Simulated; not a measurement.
# PtSe2: results and run times by method

PtSe2 has 3 atoms, and is taken here as neutral and with spin multiplicity 3, which need not be its ground state. A run at the RPA@PBE/def2-TZVP level (136 basis functions) needed 5.5 s, on 4 threads of an Arm Neoverse V2, building on an earlier run.

Neighbour distances: Pt–Se 2.26 Å. Single points, run with an electronic-structure code. Settings: def2-TZVP (136 functions); unrestricted; no search from other starts; core potential; started from an earlier run. Each one ran with 4 threads of an Arm Neoverse V2.

| Method | Energy (hartree) | Correlation energy (hartree) | Wall time | Notes |
| --- | --- | --- | --- | --- |
| LDA | −4915.48609 | – | 1.7 s |  |
| PBE-D4 | −4921.81930 | – | 3.7 s |  |
| r²SCAN-D4 | −4922.50983 | – | 17 s |  |
| B3LYP-D4 | −4922.58569 | – | 13 s |  |
| CAM-B3LYP-D4 | −4922.65254 | – | 16 s |  |
| PBE0-D4 | −4921.89195 | – | 7.0 s |  |
| MP2 | −4919.05563 | −0.93438 | 4.6 s | 18 frozen orbitals |
| RPA@PBE | −4919.40032 | −1.39035 | 5.5 s | 18 frozen orbitals |

No ratio to PBE-D4 is drawn for the higher levels, because of a start from an earlier run. ⟨S²⟩ of the unrestricted determinant reaches 2.78, against 2.00 for a pure spin state.

The RPA@PBE run was launched with `dft run in.yaml --threads 4 --pin off --events-out ev --progress --plain --max-ram 3916MiB`.

Times are wall-clock times, each measured once on a host shared with other jobs, which makes it rough. The program was a development build of December 2026, and later builds may differ in speed. Results belong to these settings; their convergence is not shown here.
